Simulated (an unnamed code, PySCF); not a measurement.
# C6H6OP2 at 5 levels of theory: results, times and hardware

C6H6OP2 (SMILES CC(=O)c1pcccp1) has 15 atoms, and is taken here as neutral and with spin multiplicity 1. A run at the CCSD(T)/def2-SVP level (164 basis functions) needed 1.9 min in the unnamed code, on 2 threads of an Intel Xeon at 2.7 GHz.

Neighbour distances: C–P 1.73 to 1.75 Å, C–O 1.22 Å, C–C 1.38 to 1.50 Å, C–H 1.08 to 1.09 Å. TDDFT calculations with polarisability, computed with PySCF 2.14.0 (with in-house routines). Settings: def2-SVPD (239 functions); density fitting.

| Method | Lowest singlet excitation (eV) | HOMO–LUMO gap (eV) | Hardware | Notes |
| --- | --- | --- | --- | --- |
| KT2 | 2.58 | 2.48 | 1 thread, AMD EPYC 7R43 (Zen 3) | 3 singlets and 5 triplets |
| PBE0 | 3.04 | 4.50 | 1 thread, Intel Xeon Platinum 8259CL (Cascade Lake) | 6 singlets and 2 triplets; also fields on a grid |

Another geometry was used too. Neighbour distances: C–P 1.75 to 1.77 Å, C–O 1.23 Å, C–C 1.40 to 1.52 Å, C–H 1.10 to 1.11 Å. Single points, computed with the unnamed code. Each one ran with 2 threads of an Intel Xeon at 2.7 GHz.

| Method | Basis | Energy (hartree) | Correlation energy (hartree) | Wall time | Notes |
| --- | --- | --- | --- | --- | --- |
| MP2 | def2-TZVPP (385 functions) | −988.61247 | −1.48103 | 38 s | 17 frozen orbitals |
| CCSD(T) | def2-SVP (164 functions) | −987.86662 | −1.31447 | 1.9 min | 17 frozen orbitals |

No ratio is drawn from the two times, since the runs differ in settings.

Neighbour distances: C–P 1.73 to 1.75 Å, C–O 1.22 Å, C–C 1.38 to 1.50 Å, C–H 1.08 to 1.09 Å. Single point, run with the unnamed code. Settings: def2-SVP (164 functions); no search from other starts. r²SCAN-D4 took 4.2 s on 2 threads of an Intel Xeon at 2.7 GHz. Result: energy −989.49310 hartree.

The CCSD(T)/def2-SVP run was launched with `dft run input.yaml --threads 2 --pin off --max-ram 5220MiB --events-out events.jsonl --progress --plain --runs-dir runs`.

Each time is the wall time of a single run on a shared host, where other jobs can slow it. The times of the unnamed code are those of a development build of December 2026. Unless noted, its times include a search for a lower state from other starts. Results belong to these settings; their convergence is not shown here.
